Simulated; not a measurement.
The cost of calculations on Sr4O4

Sr4O4 has 8 atoms, and is taken here as neutral and with spin multiplicity 1. A run at the CCSD(T)/def2-SVP level (148 basis functions) finished in 2.2 min, on 4 threads of an Arm Neoverse V1, building on an earlier run. Every run below took under five minutes.

Neighbour distances: Sr–Sr 4.17 Å, Sr–O 2.19 Å. Single points, computed with an electronic-structure code. Settings: no search from other starts; core potential; started from an earlier run. Each run used 4 threads of an Arm Neoverse V1.

Method      Basis                      Energy (hartree)  Correlation energy (hartree)  HOMO–LUMO gap (eV)  Dipole (D)  Wall time  Notes
PBE-D4      def2-TZVP (256 functions)  −423.88673        –                             1.63                0.07        6.0 s      also forces
r²SCAN-D4   def2-TZVP (256 functions)  −424.09079        –                             2.15                –           10 s
PBE0-D4     def2-TZVP (256 functions)  −423.81321        –                             3.40                –           8.0 s
r²SCAN0-D4  def2-TZVP (256 functions)  −423.93254        –                             3.78                –           13 s
ωB97M-V     def2-TZVP (256 functions)  −423.82754        –                             6.33                –           25 s
CCSD(T)     def2-SVP (148 functions)   −421.98399        −1.18801                      –                   –           2.2 min    4 frozen orbitals

No ratio to PBE-D4/def2-TZVP is drawn for the higher levels, since the runs differ in settings.

The CCSD(T)/def2-SVP run was launched with:
    dft run in.yaml --threads 4 --pin off --events-out ev --progress --plain --max-ram 4787MiB

Times are wall-clock times, each measured once on a shared host, where other jobs can slow it. The program was a development build of December 2026, and later builds may differ in speed. Results belong to these settings; their convergence is not shown here.
